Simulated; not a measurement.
How long does CCSD(T) take for CH3ClTe?

CH3ClTe has 6 atoms, and is taken here as neutral and with spin multiplicity 1. A run at the CCSD(T)/def2-TZVPP level (165 basis functions) took 73 s, on 2 threads of an Arm Neoverse V2. Every run below took under five minutes.

Neighbour distances: C–Te 2.66 Å, C–Cl 1.75 Å, Te–H 1.93 Å, C–H 1.08 to 1.17 Å. Single points, computed with an electronic-structure code. Settings: def2-TZVPP (165 functions); core potential. Each run used 2 threads of an Arm Neoverse V2.

Method     Energy (hartree)  Correlation energy (hartree)  HOMO–LUMO gap (eV)  Wall time  Notes
PBE-D4     −767.84134        –                             –                   2.1 s
r²SCAN-D4  −768.13233        –                             –                   5.0 s
B3LYP-D4   −768.20380        –                             –                   2.9 s
PBE0-D4    −767.89913        –                             2.45                2.9 s
ωB97M-V    −768.00993        –                             –                   12 s
CCSD(T)    −766.92920        −0.86191                      –                   73 s       10 frozen orbitals

With matching settings and hardware, r²SCAN-D4 took about 2.4 times as long as PBE-D4, ωB97M-V about 5.6 times and CCSD(T) about 35 times.

The CCSD(T) run was launched with:
    dft run in.yaml --threads 2 --pin off --events-out ev --progress --plain --max-ram 4352MiB

Each time is the wall time of a single run on a host shared with other jobs, which makes it rough. The program was a development build of December 2026, and later builds may differ in speed. Unless noted, its times include a search for a lower state from other starts. Results belong to these settings; their convergence is not shown here.
